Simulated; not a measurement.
# Si27H34: results and run times by method

Si27H34 has 61 atoms, and is taken here as neutral and with spin multiplicity 3, which need not be its ground state. A run at the PBE0-DH/STO-3G level (277 basis functions) took 15 s, on one NVIDIA H100 GPU and 4 threads of an AMD EPYC 7R13 (Zen 3). Every run below took under a minute.

Neighbour distances: Si–Si 2.35 to 2.37 Å, Si–H 1.51 Å. Single points, computed with an electronic-structure code. Settings: unrestricted; no search from other starts. Each one ran with one NVIDIA H100 GPU and 4 threads of an AMD EPYC 7R13 (Zen 3).
- PBE-D4 (def2-SVP, 656 functions; density fitting; started from an earlier run): 26 s; energy −7830.65977 hartree
- PBE0-D4 (def2-SVP, 656 functions; density fitting): 33 s; energy −7831.43489 hartree
- PBE0-DH (STO-3G, 277 functions; 135 frozen orbitals): 15 s; energy −7742.93853 hartree

No ratio to PBE-D4/def2-SVP is drawn for PBE0-D4/def2-SVP or PBE0-DH/STO-3G, since the runs differ in settings.

The PBE0-DH/STO-3G run was launched with `dft run in.yaml --threads 4 --pin off --events-out ev --progress --plain --max-ram 66560MiB --backend cuda --devices 0, --max-vram 37GiB`.

Each time is the wall time of a single run on a shared host, where other jobs can slow it. Other jobs may have used the GPU too. The times of the program are those of a development build of December 2026. The results hold for the settings shown, and need not be converged.
